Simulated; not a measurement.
# CH2GeTe: results and run times by method

CH2GeTe has 5 atoms, and is taken here as neutral and with spin multiplicity 1. A run at the r²SCAN-D4/def2-SVP level (82 basis functions) needed 1.5 s, on 2 threads of an Arm Neoverse V1.

Neighbour distances: Ge–Te 2.53 Å, C–Te 2.07 Å, Ge–C 1.99 Å. No bond of normal length joins CGeTe, H and H, which come within 0.80 Å. Single points, run with an electronic-structure code. Each run used 2 threads of an Arm Neoverse V1.

| Method | Basis | Energy (hartree) | Wall time | Notes |
| --- | --- | --- | --- | --- |
| r²SCAN-D4 | def2-SVP (82 functions) | −2383.95605 | 1.5 s | no search from other starts; core potential |
| HF | STO-3G (52 functions) | −8637.24157 | 0.46 s |  |

No ratio is drawn from the two times, since the runs differ in settings.

The r²SCAN-D4/def2-SVP run was launched with `dft run input.yaml --threads 2 --pin off --max-ram 4350MiB --events-out events.jsonl --progress --plain --runs-dir runs`.

Times are wall-clock times, each measured once on a host shared with other jobs, which makes it rough. The times of the program are those of a development build of December 2026. Unless noted, its times include a search for a lower state from other starts. Results belong to these settings; their convergence is not shown here.
